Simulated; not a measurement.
# How long does r²SCAN take for Mg3TiN3?

The system is a crystal of composition Mg3TiN3. A run at the r²SCAN level (7 atoms, 6×6×6 k mesh) finished in 3.1 min, on 1 thread of an Intel Xeon at 2.7 GHz. Every run below took under five minutes.

Cell: 7 atoms, space group R3m, edges of 4.328 Å, angles of 89.9°, 11.58 Å³ per atom. Single points with forces and stress, computed with an electronic-structure code. Settings: a 6×6×6 k mesh; no spin polarisation. Each run used 1 thread of an Intel Xeon at 2.7 GHz.
- PBE (plane waves to 420 eV with PAW): 8.0 s; no gap, pressure 0.1 GPa, largest force 0.005 eV/Å
- r²SCAN (plane waves to 500 eV with PAW; also bands on a path, DOS, Bader charges, populations and fields on a grid): 3.1 min; no gap, pressure −3.2 GPa, largest force 0.073 eV/Å

No ratio is drawn from the two times, since the runs differ in settings.

The r²SCAN run was launched with `dft run input.yaml --threads 1 --pin off --max-ram 2560MiB --backend cpu --events-out ev --progress --plain --runs-dir out`.

Times are wall-clock times, each measured once on a shared host, where other jobs can slow it. The times of the program are those of a development build of December 2026. Results belong to these settings; their convergence is not shown here.
